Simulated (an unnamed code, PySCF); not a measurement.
# NbHO2ClF: results and run times by method

NbHO2ClF (SMILES [O]=[Nb]([OH])([F])[Cl]) has 6 atoms, and is taken here as neutral and with spin multiplicity 1. A run at the CCSD(T)/def2-QZVPP level (352 basis functions) took 10 s in the unnamed code, on one NVIDIA H100 GPU and 2 threads of an AMD EPYC 7R13 (Zen 3).

Neighbour distances: Nb–Cl 2.30 Å, Nb–F 1.86 Å, Nb–O 1.68 to 1.87 Å, O–H 0.96 Å. Single points, computed with the unnamed code.

| Method | Basis | Energy (hartree) | Correlation energy (hartree) | HOMO–LUMO gap (eV) | Dipole (D) | Wall time | Hardware | Notes |
| --- | --- | --- | --- | --- | --- | --- | --- | --- |
| LDA | def2-TZVPP (205 functions) | −765.19878 | – | 5.05 | – | 1.6 s | 2 threads, AMD EPYC 7R13 (Zen 3) | core potential |
| revPBE-D4 | def2-TZVPP (205 functions) | −768.38486 | – | 5.15 | – | 2.5 s | 2 threads, AMD EPYC 7R13 (Zen 3) | core potential |
| B97M-V | def2-TZVPP (205 functions) | −768.28819 | – | 5.69 | – | 9.5 s | 2 threads, AMD EPYC 7R13 (Zen 3) | core potential |
| r²SCAN-D4 | def2-TZVPP (205 functions) | −768.37919 | – | 5.59 | 2.44 | 6.0 s | 2 threads, AMD EPYC 7R13 (Zen 3) | core potential; also forces |
| HF | x2c-SVPall (118 functions) | −4527.68906 | – | 14.39 | – | 8.7 s | 1 thread, Intel Xeon at 2.5 GHz (Skylake/Cascade Lake) |  |
| HSE06-D4 | def2-TZVPP (205 functions) | −768.04079 | – | 6.60 | – | 4.4 s | 2 threads, AMD EPYC 7R13 (Zen 3) | core potential |
| PBE0-D4 | def2-TZVPP (205 functions) | −768.05970 | – | 7.38 | – | 4.2 s | 2 threads, AMD EPYC 7R13 (Zen 3) | core potential |
| ωB97X-V | def2-TZVPP (205 functions) | −768.27777 | – | 11.99 | – | 10 s | 2 threads, AMD EPYC 7R13 (Zen 3) | core potential |
| PBE-QIDH | def2-TZVPP (205 functions) | −767.88288 | – | – | – | 7.5 s | 2 threads, AMD EPYC 7R13 (Zen 3) | 8 frozen orbitals; core potential |
| RPA@PBE | def2-TZVPP (205 functions) | −767.93893 | −2.04185 | – | – | 7.5 s | 2 threads, AMD EPYC 7R13 (Zen 3) | 8 frozen orbitals; core potential |
| CCSD(T) | def2-TZVPP (205 functions) | −767.42304 | −1.43445 | – | – | 5.5 s | 1 × NVIDIA H100 + 2 threads, AMD EPYC 7R13 (Zen 3) | 8 frozen orbitals; core potential |
| CCSD(T) | def2-QZVPP (352 functions) | −767.58286 | −1.56545 | – | – | 10 s | 1 × NVIDIA H100 + 2 threads, AMD EPYC 7R13 (Zen 3) | 8 frozen orbitals; core potential |

With matching settings and hardware, PBE0-D4/def2-TZVPP took about 2.6 times as long as LDA/def2-TZVPP, PBE-QIDH/def2-TZVPP about 4.7 times and RPA@PBE/def2-TZVPP about 4.7 times. No ratio to LDA/def2-TZVPP is drawn for r²SCAN-D4/def2-TZVPP, CCSD(T)/def2-TZVPP or CCSD(T)/def2-QZVPP, since the runs differ in hardware or settings.

The geometry is the same as above. Single points, run with PySCF 2.14.0. Each run used 1 thread of an Intel Xeon at 2.5 GHz (Skylake/Cascade Lake).

| Method | Basis | Energy (hartree) | Correlation energy (hartree) | HOMO–LUMO gap (eV) | Dipole (D) | Notes |
| --- | --- | --- | --- | --- | --- | --- |
| BP86 | STO-3G (52 functions) | −4420.99236 | – | 5.55 | 3.50 | also forces |
| r²SCAN | 3-21G (78 functions) | −4445.34148 | – | 5.08 | 3.37 | also forces |
| HF | def2-SVP (96 functions) | −765.48818 | – | 14.46 | 2.59 | core potential; also forces |
| PBE0 | def2-SVP (96 functions) | −767.56985 | – | 7.36 | 2.54 | core potential; also forces |
| CCSD(T) | def2-SVP (96 functions) | −766.54728 | −1.05909 | – | – | 8 frozen orbitals; core potential |

No ratio to BP86/STO-3G is drawn for r²SCAN/3-21G, PBE0/def2-SVP or CCSD(T)/def2-SVP, since the runs differ in settings. A busy host probably lengthened the runs of BP86/STO-3G and PBE0/def2-SVP.

The CCSD(T)/def2-QZVPP run was launched with `dft run in.yaml --threads 2 --pin off --events-out ev --progress --plain --max-ram 32768MiB --backend cuda --devices 0, --max-vram 18GiB`.

Each time is the wall time of a single run on a shared host, where other jobs can slow it. Other jobs may have used the GPU too. The unnamed code was a development build of December 2026, and later builds may differ in speed. Unless noted, its times include a search for a lower state from other starts. The results hold for the settings shown, and need not be converged.
